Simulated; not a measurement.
# The cost of calculations on Ga16P15N

The system is a periodic cell of composition Ga16P15N. A run at the HSE06 level (64 atoms, 1×1×1 k mesh) needed 29 s, on one NVIDIA GB300 GPU and 8 threads of an Arm Neoverse V2.

Cell: 64 atoms, edges of 10.758 Å, angles of 90°, 19.45 Å³ per atom. Single point with forces, populations and analysis of states, run with an electronic-structure code. Settings: plane waves to 420 eV with PAW; a 1×1×1 k mesh; no spin polarisation. HSE06 took 29 s on one NVIDIA GB300 GPU and 8 threads of an Arm Neoverse V2. Result: gap 1.68 eV, largest force 0.067 eV/Å.

Starting cell: 64 atoms, space group P1, edges of 10.764 Å, angles of 90°, 19.49 Å³ per atom. Relaxation of the atoms and part of the cell, run with an electronic-structure code. Further output: populations. Settings: plane waves to 420 eV with PAW; a 1×1×1 shifted k mesh; no spin polarisation; symmetry off. PBEsol took 7.3 s on one NVIDIA GB300 GPU and 8 threads of an Arm Neoverse V2. Result: relaxed volume 19.45 Å³/atom, gap 1.42 eV.

The HSE06 run was launched with `dft run in.yaml --threads 8 --pin off --max-ram 118750MiB --runs-dir r --events-out ev --progress --plain --backend cuda --devices 0,`.

Each time is the wall time of a single run on a shared host, where other jobs can slow it. Other jobs may have used the GPU too. The times of the program are those of a development build of December 2026. Gaps are read on the k mesh, which can miss the band edges. The results hold for the settings shown, and need not be converged.
